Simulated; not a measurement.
# What PBE and HSE06 cost for Mo17GaS35

The system is a supercell of composition Mo17GaS35. A run at the HSE06 level (53 atoms, 1×1×1 shifted k mesh) finished in 6.3 min, on 8 threads of an Intel Xeon 6975P-C (Granite Rapids), building on an earlier run. Every run below took under ten minutes.

Cell: 53 atoms, edges of 9.367, 9.367 and 12.083 Å, angles of 90°, 90° and 120°, 17.32 Å³ per atom. Single points with forces, run with an electronic-structure code. Settings: a 1×1×1 shifted k mesh; spin-polarised; total moment held. Each run used 8 threads of an Intel Xeon 6975P-C (Granite Rapids).

| Method | Basis | Gap (eV) | Largest force (eV/Å) | Net moment (μB) | Wall time | Notes |
| --- | --- | --- | --- | --- | --- | --- |
| PBE | PAW (an earlier set), 550 eV | 0.25 | 0.021 | 1.00 | 22 s |  |
| r²SCAN | PAW (an earlier set), 500 eV | 0.41 | 0.318 | 1.00 | 32 s |  |
| HSE06 | PAW (an earlier set), 420 eV | – | 0.643 | – | 6.3 min | started from an earlier run; also populations, field gradients and analysis of states |

No ratio to PBE is drawn for r²SCAN or HSE06, since the runs differ in settings. At one k point in this cell, the results of HSE06 may be off.

The HSE06 run was launched with `dft run input.yaml --threads 8 --pin off --max-ram 18841MiB --backend cpu --events-out ev --progress --plain --runs-dir out`.

Each time is the wall time of a single run on a host shared with other jobs, which makes it rough. The program was a development build of December 2026, and later builds may differ in speed. With spin, its times can include a search for a lower state. Gaps lie between the cell's highest filled and lowest empty level on the k mesh. The 1×1×1 mesh is coarse, and a denser one would cost more. Results belong to these settings; their convergence is not shown here.
